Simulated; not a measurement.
# Timings for AlSbPO: PBE0, CCSD(T) and more

AlSbPO (SMILES [O]1[Al]2[Sb][P]12) has 4 atoms, and is taken here as neutral and with spin multiplicity 2. A run at the CCSD(T)/def2-SVP level (76 basis functions) finished in 18 s, on 1 thread of an Intel Xeon 6975P-C (Granite Rapids).

Neighbour distances include: Sb–P 2.43 Å, Al–Sb 2.77 Å, Al–P 2.67 Å, P–O 1.67 Å. Single points, computed with an electronic-structure code. Settings: unrestricted; core potential. Each run used 1 thread of an Intel Xeon 6975P-C (Granite Rapids).

| Method | Basis | Energy (hartree) | Correlation energy (hartree) | Dipole (D) | Wall time | Notes |
| --- | --- | --- | --- | --- | --- | --- |
| PBE0 | def2-TZVPD (182 functions) | −899.04681 | – | 1.51 | 33 s | also forces |
| MP2 | def2-TZVPP (165 functions) | −897.62245 | −0.73751 | – | 69 s | 15 frozen orbitals |
| CCSD(T) | def2-SVP (76 functions) | −897.04456 | −0.47704 | – | 18 s | 15 frozen orbitals |

No ratio to PBE0/def2-TZVPD is drawn for MP2/def2-TZVPP or CCSD(T)/def2-SVP, since the runs differ in settings. ⟨S²⟩ of the unrestricted determinant reaches 1.54, against 0.75 for a pure spin state. The T1 diagnostic reaches 0.051, so coupled cluster is less dependable here than usual.

The CCSD(T)/def2-SVP run was launched with `dft run input.yaml --threads 1 --pin off --max-ram 2610MiB --events-out events.jsonl --progress --plain --runs-dir runs`.

Each time is the wall time of a single run on a host shared with other jobs, which makes it rough. The times of the program are those of a development build of December 2026. Unless noted, its times include a search for a lower state from other starts. The results hold for the settings shown, and need not be converged.
